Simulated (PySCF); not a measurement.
# How long does CCSD(T) take for C2H7O3P?

C2H7O3P has 13 atoms, and is taken here as neutral and with spin multiplicity 1. A run at the CCSD(T)/def2-SVP level (123 basis functions) needed 3.0 min in PySCF, on 2 threads of an Arm Neoverse V2.

Neighbour distances include: P–O 1.61 to 1.65 Å, C–O 1.43 Å, C–C 1.51 Å, O–H 0.96 Å. Single points, run with PySCF 2.14.0. Settings: density fitting. Each one ran with 2 threads of an Arm Neoverse V2.

| Method | Basis | Energy (hartree) | Correlation energy (hartree) | HOMO–LUMO gap (eV) | Dipole (D) | Wall time | Notes |
| --- | --- | --- | --- | --- | --- | --- | --- |
| PBE-D4 | def2-TZVPP (295 functions) | −647.17338 | – | 5.67 | 2.48 | 41 s |  |
| SVWN5 | def2-TZVPP (295 functions) | −644.07544 | – | 5.61 | 2.55 | 34 s |  |
| r²SCAN-D4 | def2-TZVPP (295 functions) | −647.48800 | – | 6.30 | 2.58 | 94 s |  |
| B3LYP-D4 | def2-TZVPP (295 functions) | −647.70918 | – | 7.36 | 2.48 | 38 s |  |
| PBE0-D4 | def2-TZVPP (295 functions) | −647.21155 | – | 7.86 | 2.53 | 38 s |  |
| ωB97M-V | def2-TZVPP (295 functions) | −647.54607 | – | 11.77 | 2.47 | 2.6 min |  |
| B2PLYP | def2-TZVPP (295 functions) | −647.32932 | – | – | – | 37 s | 10 frozen orbitals |
| MP2 | def2-TZVPP (295 functions) | −646.57320 | −1.21187 | – | – | 8.7 s | 10 frozen orbitals |
| CCSD(T) | def2-SVP (123 functions) | −645.87809 | −1.02997 | – | – | 3.0 min | 10 frozen orbitals |

With matching settings and hardware, ωB97M-V/def2-TZVPP took about 3.8 times as long as PBE-D4/def2-TZVPP, B2PLYP/def2-TZVPP about 0.88 times and MP2/def2-TZVPP about 0.21 times. A ratio under one can come from fewer iterations or a quieter host. No ratio to PBE-D4/def2-TZVPP is drawn for CCSD(T)/def2-SVP, since the runs differ in settings.

The CCSD(T)/def2-SVP run was launched with `python input.py`.

Times are wall-clock times, each measured once on a shared host, where other jobs can slow it. Results belong to these settings; their convergence is not shown here.
